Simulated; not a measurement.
# C2H3OSi at 6 levels of theory: results, times and hardware

C2H3OSi (SMILES O[C-]=C=[SiH2]) has 7 atoms, and is taken here with a charge of −1 and with spin multiplicity 1. A run at the CCSD(T)/def2-TZVPPD level (213 basis functions) took 1.8 min, on 2 threads of an Intel Xeon Platinum 8259CL (Cascade Lake).

Neighbour distances include: Si–C 1.89 Å, C–O 1.33 Å, C–C 1.22 Å, Si–H 1.54 Å. Single points, run with an electronic-structure code. Settings: def2-TZVPPD (213 functions). Hardware for each run: 2 threads of an Intel Xeon Platinum 8259CL (Cascade Lake).
- PBE-D4: 7.0 s; energy −442.40656 hartree
- r²SCAN-D4: 9.5 s; energy −442.61452 hartree
- B3LYP-D4: 8.5 s; energy −442.76251 hartree
- PBE0-D4: 8.0 s; energy −442.43136 hartree, HOMO–LUMO gap 2.73 eV
- ωB97M-V: 20 s; energy −442.65335 hartree
- CCSD(T) (8 frozen orbitals): 1.8 min; energy −441.98122 hartree, correlation energy −0.73334 hartree

No ratio to PBE-D4 is drawn for the higher levels, because of possibly different loads on the hosts. The highest filled level lies above zero in at least one run, where the extra charge is then held only by the finite basis.

The CCSD(T) run was launched with `dft run in.yaml --threads 2 --pin off --events-out ev --progress --plain --max-ram 4352MiB`.

Each time is the wall time of a single run on a host shared with other jobs, which makes it rough. The program was a development build of December 2026, and later builds may differ in speed. Unless noted, its times include a search for a lower state from other starts. Results belong to these settings; their convergence is not shown here.
